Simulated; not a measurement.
# How long does PBE0 take for LiBSiH3O?

LiBSiH3O has 7 atoms, and is taken here as neutral and with spin multiplicity 2. A geometry optimisation at the PBE0-D4/def2-TZVP level (131 basis functions) finished in 3.1 min, on 2 threads of an Arm Neoverse V2. Every run below took under five minutes.

Neighbour distances at the start include: Si–O 1.59 Å, B–Si 1.90 Å, Li–O 1.75 Å, Si–H 1.50 Å. Geometry optimisation, run with an electronic-structure code. Settings: def2-TZVP (131 functions); unrestricted. PBE0-D4 took 3.1 min on 2 threads of an Arm Neoverse V2. Result: energy −398.71696 hartree, dipole 3.53 D.

Neighbour distances at the start include: Si–O 1.58 Å, B–Si 1.90 Å, Li–O 1.64 Å, Si–H 1.50 Å. Geometry optimisation, run with an electronic-structure code. Settings: def2-SVP (70 functions); unrestricted. PBE-D4 took 56 s on 2 threads of an Arm Neoverse V2. Result: energy −398.32403 hartree, dipole 3.54 D.

⟨S²⟩ of the unrestricted determinant reaches 1.17, against 0.75 for a pure spin state.

The PBE0-D4/def2-TZVP run was launched with `dft run in.yaml --threads 2 --pin off --events-out ev --progress --plain --max-ram 4352MiB`.

Each time is the wall time of a single run on a shared host, where other jobs can slow it. The times of the program are those of a development build of December 2026. Unless noted, its times include a search for a lower state from other starts. The results hold for the settings shown, and need not be converged.
